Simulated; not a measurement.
# The cost of calculations on Cm2C

The system is a crystal of composition Cm2C. A run at the HSE06 level (3 atoms, 6×6×4 k mesh) took 2.4 min, on 2 threads of an Arm Neoverse V1, building on an earlier run.

Cell: 3 atoms, space group P-3m1, edges of 3.671, 3.671 and 6.331 Å, angles of 90°, 90° and 120°, 24.64 Å³ per atom. Single points with forces, stress and populations, computed with an electronic-structure code. Settings: plane waves to 420 eV with PAW. Hardware for each run: 2 threads of an Arm Neoverse V1.
- PBE+U (10×10×6 mesh; U = 4 eV on Cm; no spin polarisation): 15 s; no gap, pressure −0.1 GPa, largest force 0.083 eV/Å
- HSE06 (6×6×4 mesh; spin-polarised; started from an earlier run; also fields on a grid): 2.4 min; no gap, pressure −1.6 GPa, largest force 0.293 eV/Å, net moment 15.53 μB

No ratio is drawn from the two times, since the runs differ in settings.

The HSE06 run was launched with `dft run input.yaml --threads 2 --pin off --max-ram 3072MiB --backend cpu --events-out ev --progress --plain --runs-dir out`.

Times are wall-clock times, each measured once on a shared host, where other jobs can slow it. The times of the program are those of a development build of December 2026. With spin, its times can include a search for a lower state. Some runs may not have reached the lowest state. Results belong to these settings; their convergence is not shown here.
